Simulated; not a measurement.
# What HF and r²SCAN cost for C4H11Si

C4H11Si (SMILES CC(C)C[SiH2+]) has 16 atoms, and is taken here with a charge of +1 and with spin multiplicity 1. A run at the r²SCAN-D4/def2-SVP level (129 basis functions) took 2.8 s, on 2 threads of an Arm Neoverse V1. Every run below took under ten seconds.

Neighbour distances: Si–C 1.87 Å, C–C 1.52 to 1.56 Å, Si–H 1.46 Å, C–H 1.09 to 1.10 Å. Single points, computed with an electronic-structure code. Each run used 2 threads of an Arm Neoverse V1.

| Method | Basis | Energy (hartree) | Wall time | Notes |
| --- | --- | --- | --- | --- |
| r²SCAN-D4 | def2-SVP (129 functions) | −447.88624 | 2.8 s | no search from other starts |
| HF | STO-3G (40 functions) | −441.44134 | 0.20 s |  |

No cost ratio is given, since the runs differ in settings.

The r²SCAN-D4/def2-SVP run was launched with `dft run input.yaml --threads 2 --pin off --max-ram 4350MiB --events-out events.jsonl --progress --plain --runs-dir runs`.

Times are wall-clock times, each measured once on a host shared with other jobs, which makes it rough. The program was a development build of December 2026, and later builds may differ in speed. Unless noted, its times include a search for a lower state from other starts. Results belong to these settings; their convergence is not shown here.
